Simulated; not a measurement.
# Cu4S3 at 9 levels of theory: results, times and hardware

Cu4S3 has 7 atoms, and is taken here as neutral and with spin multiplicity 1. A run at the CCSD(T)/def2-SVP level (178 basis functions) finished in 6.2 min, on 4 threads of an Arm Neoverse V1, building on an earlier run. Every run below took under ten minutes.

Neighbour distances: Cu–Cu 2.31 to 2.93 Å, Cu–S 2.16 to 2.51 Å. Single points, run with an electronic-structure code. Settings: no search from other starts. Each one ran with 4 threads of an Arm Neoverse V1.

| Method | Basis | Energy (hartree) | Correlation energy (hartree) | HOMO–LUMO gap (eV) | Dipole (D) | Wall time | Notes |
| --- | --- | --- | --- | --- | --- | --- | --- |
| PBE-D4 | def2-TZVP (291 functions) | −7755.51835 | – | – | 1.52 | 15 s | started from an earlier run; also forces |
| revPBE-D4 | def2-TZVP (291 functions) | −7756.38650 | – | 0.00 | – | 14 s | started from an earlier run |
| r²SCAN-D4 | def2-TZVP (291 functions) | −7756.85250 | – | 0.08 | – | 31 s | started from an earlier run |
| HF | STO-3G (99 functions) | −7660.98398 | – | 4.31 | – | 14 s |  |
| B3LYP-D4 | def2-TZVP (291 functions) | −7757.18476 | – | 1.17 | – | 28 s | started from an earlier run |
| CAM-B3LYP-D4 | def2-TZVP (291 functions) | −7757.35553 | – | 3.37 | – | 40 s | started from an earlier run |
| PBE0-D4 | def2-TZVP (291 functions) | −7755.54648 | – | 1.47 | – | 38 s | started from an earlier run |
| MP2 | def2-TZVP (291 functions) | −7750.83140 | −2.42452 | – | – | 3.4 min | 51 frozen orbitals; started from an earlier run |
| CCSD(T) | def2-SVP (178 functions) | −7748.82489 | −1.72854 | – | – | 6.2 min | 51 frozen orbitals; started from an earlier run |

No ratio to PBE-D4/def2-TZVP is drawn for the higher levels, since the runs differ in settings.

The CCSD(T)/def2-SVP run was launched with `dft run in.yaml --threads 4 --pin off --events-out ev --progress --plain --max-ram 4787MiB`.

Times are wall-clock times, each measured once on a shared host, where other jobs can slow it. The times of the program are those of a development build of December 2026. Results belong to these settings; their convergence is not shown here.
